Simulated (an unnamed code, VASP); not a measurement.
# ScCu4Sn at 2 levels of theory: results, times and hardware

The system is a crystal of composition ScCu4Sn. A relaxation of cell and atoms at the r²SCAN level (6 atoms, 8×8×8 k mesh) took 37 min in VASP, with 1 MPI rank on an Intel Xeon.

Starting cell: 6 atoms, space group F-43m, edges of 5.024 Å, angles of 60°, 14.94 Å³ per atom. Relaxation of cell and atoms, computed with VASP 6.6.1. Settings: plane waves to 660 eV with PAW (Cu, Sc_sv, Sn_d); an 8×8×8 k mesh; no spin polarisation. r²SCAN took 37 min with 1 MPI rank on an Intel Xeon. Result: relaxed volume 14.60 Å³/atom, no gap.

The time of r²SCAN includes a first relaxation with PBE, which took 8.0 min.

The cell is the same as at the start above. Single point with forces and stress, run with the unnamed code. Settings: plane waves to 420 eV with PAW; a 7×7×7 k mesh; no spin polarisation; PBE. Result: no gap, pressure 1.0 GPa, largest force 0.011 eV/Å.

Each step of the r²SCAN run was launched with `mpirun -np 1 vasp_std > vasp.out`.

Each time is the wall time of a single run on a host shared with other jobs, which makes it rough. Results belong to these settings; their convergence is not shown here.
